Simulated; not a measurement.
# Timings for BH2OBrF2: BLYP and B3LYP

BH2OBrF2 has 7 atoms, and is taken here as neutral and with spin multiplicity 1. A geometry optimisation at the B3LYP-D4/def2-SVP level (98 basis functions) took 69 s, on 2 threads of an Intel Xeon Platinum 8488C (Sapphire Rapids). Every run below took under five minutes.

Neighbour distances at the start: B–F 1.31 to 1.32 Å, B–O 1.42 Å, Br–H 1.48 Å, O–H 0.97 Å. No bond of normal length joins BHOF2 and HBr, which come within 2.27 Å. Geometry optimisation, computed with an electronic-structure code. Settings: def2-SVP (98 functions). B3LYP-D4 took 69 s on 2 threads of an Intel Xeon Platinum 8488C (Sapphire Rapids). Result: energy −2874.79691 hartree, dipole 2.97 D.

Neighbour distances at the start: B–F 1.33 to 1.34 Å, B–O 1.39 Å, Br–H 1.51 Å, O–H 0.98 Å. No bond of normal length joins BHOF2 and HBr, which come within 2.21 Å. Geometry optimisation, computed with an electronic-structure code. Settings: def2-SVP (98 functions). BLYP-D4 took 33 s on 2 threads of an Arm Neoverse V1. Result: energy −2874.74719 hartree, dipole 2.74 D.

The B3LYP-D4 run was launched with `dft run input.yaml --threads 2 --pin off --max-ram 3072MiB --backend cpu --events-out ev --progress --plain --runs-dir out`.

Times are wall-clock times, each measured once on a shared host, where other jobs can slow it. The times of the program are those of a development build of December 2026. Unless noted, its times include a search for a lower state from other starts. The results hold for the settings shown, and need not be converged.
